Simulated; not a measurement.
# Timings for SiH2TeCl: PBE, CCSD(T) and more

SiH2TeCl has 5 atoms, and is taken here with a charge of +1 and with spin multiplicity 1. A run at the CCSD(T)/def2-TZVPP level (162 basis functions) needed 42 s, on 2 threads of an Arm Neoverse V1.

Neighbour distances: Si–Te 2.43 Å, Si–Cl 2.46 Å, Te–H 1.66 Å, Cl–H 1.29 Å. Single points, run with an electronic-structure code. Settings: def2-TZVPP (162 functions); core potential. Each run used 2 threads of an Arm Neoverse V1.

| Method | Energy (hartree) | Correlation energy (hartree) | HOMO–LUMO gap (eV) | Wall time | Notes |
| --- | --- | --- | --- | --- | --- |
| PBE-D4 | −1018.31754 | – | – | 1.6 s |  |
| r²SCAN-D4 | −1018.69427 | – | – | 3.9 s |  |
| B3LYP-D4 | −1018.78352 | – | – | 2.6 s |  |
| PBE0-D4 | −1018.39027 | – | 4.42 | 2.7 s |  |
| ωB97M-V | −1018.57551 | – | – | 9.5 s |  |
| CCSD(T) | −1017.13233 | −0.79268 | – | 42 s | 14 frozen orbitals |

At the same numerical settings on the same kind of machine, r²SCAN-D4 took about 2.4 times as long as PBE-D4, ωB97M-V about 5.9 times and CCSD(T) about 26 times.

The CCSD(T) run was launched with `dft run in.yaml --threads 2 --pin off --events-out ev --progress --plain --max-ram 4352MiB`.

Times are wall-clock times, each measured once on a shared host, where other jobs can slow it. The program was a development build of December 2026, and later builds may differ in speed. Unless noted, its times include a search for a lower state from other starts. Results belong to these settings; their convergence is not shown here.
